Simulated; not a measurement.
CH4BrSn: results and run times by method

CH4BrSn has 7 atoms, and is taken here with a charge of +1 and with spin multiplicity 1. A run at the PBE0/def2-TZVPD level (186 basis functions) needed 2.9 s, on 2 threads of an Intel Xeon Platinum 8488C (Sapphire Rapids).

Neighbour distances: Sn–Br 2.51 Å, Sn–C 2.15 Å, Sn–H 1.73 Å, C–H 1.09 Å. Single point, run with an electronic-structure code. Settings: x2c-TZVPPall (195 functions); no search from other starts. B97 took 22 s on 2 threads of an AMD EPYC 7R13 (Zen 3). Result: energy −8822.91567 hartree.

Another geometry was used too. Neighbour distances: Sn–Br 2.53 Å, Sn–C 2.18 Å, Sn–H 1.74 Å, C–H 1.10 Å. Single point, computed with an electronic-structure code. Settings: def2-TZVPD (186 functions); core potential. PBE0 took 2.9 s on 2 threads of an Intel Xeon Platinum 8488C (Sapphire Rapids). Result: energy −2828.35292 hartree.

The PBE0/def2-TZVPD run was launched with:
    dft run input.yaml --threads 2 --pin off --max-ram 4350MiB --events-out events.jsonl --progress --plain --runs-dir runs

Times are wall-clock times, each measured once on a host shared with other jobs, which makes it rough. The times of the program are those of a development build of December 2026. Unless noted, its times include a search for a lower state from other starts. Results belong to these settings; their convergence is not shown here.
